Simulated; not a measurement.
# Cu32HCl32 at 2 levels of theory: results, times and hardware

The system is a supercell of composition Cu32HCl32 with a charge of −1 per cell. A run at the HSE06 level (65 atoms, 1×1×1 shifted k mesh) needed 30 s, on one NVIDIA GB200 GPU and 8 threads of an Arm Neoverse V2. Every run below took under a minute.

Cell: 65 atoms, edges of 10.579 Å, angles of 90°, 18.22 Å³ per atom. Single point with forces, populations and analysis of states, computed with an electronic-structure code. Settings: plane waves to 420 eV with PAW; a 1×1×1 shifted k mesh; no spin polarisation; symmetry off. HSE06 took 30 s on one NVIDIA GB200 GPU and 8 threads of an Arm Neoverse V2. Result: gap 2.64 eV, largest force 0.464 eV/Å.

Starting cell: 65 atoms, edges of 10.579 Å, angles of 90°, 18.22 Å³ per atom. Its atoms' positions may differ from those above. Relaxation of the atoms, computed with an electronic-structure code. Further output: populations. Settings: plane waves to 420 eV with PAW; a 1×1×1 shifted k mesh; no spin polarisation; symmetry off. PBEsol took 21 s on one NVIDIA GB200 GPU and 8 threads of an Arm Neoverse V2. Result: gap 1.35 eV.

The HSE06 run was launched with `dft run in.yaml --threads 8 --pin off --max-ram 118750MiB --runs-dir r --events-out ev --progress --plain --backend cuda --devices 0, --max-vram 170GiB`.

Times are wall-clock times, each measured once on a shared host, where other jobs can slow it. Other jobs may have used the GPU too. The program was a development build of December 2026, and later builds may differ in speed. Gaps lie between the cell's highest filled and lowest empty level on the k mesh. The results hold for the settings shown, and need not be converged.
